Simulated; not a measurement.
C4H4FNSe: results and run times by method

C4H4FNSe (SMILES Nc1[se]ccc1F) has 11 atoms, and is taken here as neutral and with spin multiplicity 1. A run at the CCSD(T)/def2-SVP level (136 basis functions) finished in 28 s, on 4 threads of an Arm Neoverse V1. Every run below took under a minute.

Neighbour distances include: C–Se 1.88 to 1.89 Å, C–F 1.35 Å, C–N 1.39 Å, C–C 1.36 to 1.43 Å. Single points, computed with an electronic-structure code. Each run used 4 threads of an Arm Neoverse V1.

Method   Basis                       Energy (hartree)  Correlation energy (hartree)  Wall time  Notes
MP2      def2-TZVPP (290 functions)  −2708.96933       −1.36094                      7.8 s      15 frozen orbitals
CCSD(T)  def2-SVP (136 functions)    −2708.12298       −1.17473                      28 s       15 frozen orbitals

No cost ratio is given, since the runs differ in settings.

Another geometry was used too. Neighbour distances include: C–Se 1.87 to 1.88 Å, C–F 1.36 Å, C–N 1.38 Å, C–C 1.35 to 1.41 Å. Single point, computed with an electronic-structure code. Settings: def2-SVP (136 functions); no search from other starts. r²SCAN-D4 took 1.8 s on 4 threads of an Arm Neoverse V1. Result: energy −2710.26002 hartree.

The CCSD(T)/def2-SVP run was launched with:
    dft run input.yaml --threads 4 --pin off --max-ram 7830MiB --events-out events.jsonl --progress --plain --runs-dir runs

Times are wall-clock times, each measured once on a shared host, where other jobs can slow it. The times of the program are those of a development build of December 2026. Unless noted, its times include a search for a lower state from other starts. The results hold for the settings shown, and need not be converged.
